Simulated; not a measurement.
# What LDA and CCSD(T) cost for AlSi2NH7Cl

AlSi2NH7Cl (SMILES [SiH3][N]([SiH3])[AlH][Cl]) has 12 atoms, and is taken here as neutral and with spin multiplicity 1. A run at the CCSD(T)/def2-TZVPP level (297 basis functions) took 13 s, on one NVIDIA H100 GPU and 2 threads of an AMD EPYC 7R13 (Zen 3).

Neighbour distances include: Al–Cl 2.09 Å, Si–N 1.74 Å, Al–N 1.78 Å, Si–H 1.49 Å. Single points, run with an electronic-structure code.

| Method | Basis | Energy (hartree) | Correlation energy (hartree) | HOMO–LUMO gap (eV) | Dipole (D) | Wall time | Hardware | Notes |
| --- | --- | --- | --- | --- | --- | --- | --- | --- |
| LDA | def2-TZVPP (297 functions) | −1335.41439 | – | 4.76 | – | 9.5 s | 1 × NVIDIA H100 + 2 threads, AMD EPYC 7R13 (Zen 3) |  |
| revPBE-D4 | def2-TZVPP (297 functions) | −1340.52425 | – | 4.99 | – | 7.0 s | 1 × NVIDIA H100 + 2 threads, AMD EPYC 7R13 (Zen 3) |  |
| B97M-V | def2-TZVPP (297 functions) | −1340.45425 | – | 5.44 | – | 10 s | 1 × NVIDIA H100 + 2 threads, AMD EPYC 7R13 (Zen 3) |  |
| r²SCAN-D4 | def2-TZVPP (297 functions) | −1340.64430 | – | 5.54 | 0.94 | 8.5 s | 1 × NVIDIA H100 + 2 threads, AMD EPYC 7R13 (Zen 3) | also forces |
| HSE06-D4 | def2-TZVPP (297 functions) | −1340.17936 | – | 6.19 | – | 6.0 s | 1 × NVIDIA H100 + 2 threads, AMD EPYC 7R13 (Zen 3) |  |
| PBE0-D4 | def2-TZVPP (297 functions) | −1340.21044 | – | 6.96 | – | 9.5 s | 1 × NVIDIA H100 + 2 threads, AMD EPYC 7R13 (Zen 3) |  |
| r²SCANh-D4 | def2-TZVPP (297 functions) | −1340.63629 | – | 6.27 | – | 12 s | 1 × NVIDIA H100 + 2 threads, AMD EPYC 7R13 (Zen 3) |  |
| B2PLYP | def2-TZVPP (297 functions) | −1340.25085 | – | – | – | 11 s | 1 × NVIDIA H100 + 2 threads, AMD EPYC 7R13 (Zen 3) | 21 frozen orbitals |
| MP2 | cc-pV(Q+d)Z (521 functions) | −1338.85983 | −0.78491 | – | – | 12 s | 1 × NVIDIA H100 + 2 threads, AMD EPYC 7R13 (Zen 3) | 21 frozen orbitals |
| RPA@PBE | def2-TZVPP (297 functions) | −1339.26051 | −1.29811 | – | – | 7.0 s | 1 × NVIDIA H100 + 2 threads, AMD EPYC 7R13 (Zen 3) | 21 frozen orbitals |
| CCSD(T) | def2-SVP (121 functions) | −1338.16079 | −0.64519 | – | – | 8.5 s | 2 threads, AMD EPYC 7R13 (Zen 3) | 21 frozen orbitals |
| CCSD(T) | def2-TZVPP (297 functions) | −1338.85986 | −0.82467 | – | – | 13 s | 1 × NVIDIA H100 + 2 threads, AMD EPYC 7R13 (Zen 3) | 21 frozen orbitals |

No ratio to LDA/def2-TZVPP is drawn for the higher levels, because of different hardware or settings or a GPU on a shared host.

The CCSD(T)/def2-TZVPP run was launched with `dft run in.yaml --threads 2 --pin off --events-out ev --progress --plain --max-ram 32768MiB --backend cuda --devices 0, --max-vram 18GiB`.

Each time is the wall time of a single run on a shared host, where other jobs can slow it. Other jobs may have used the GPU too. The program was a development build of December 2026, and later builds may differ in speed. Unless noted, its times include a search for a lower state from other starts. Results belong to these settings; their convergence is not shown here.
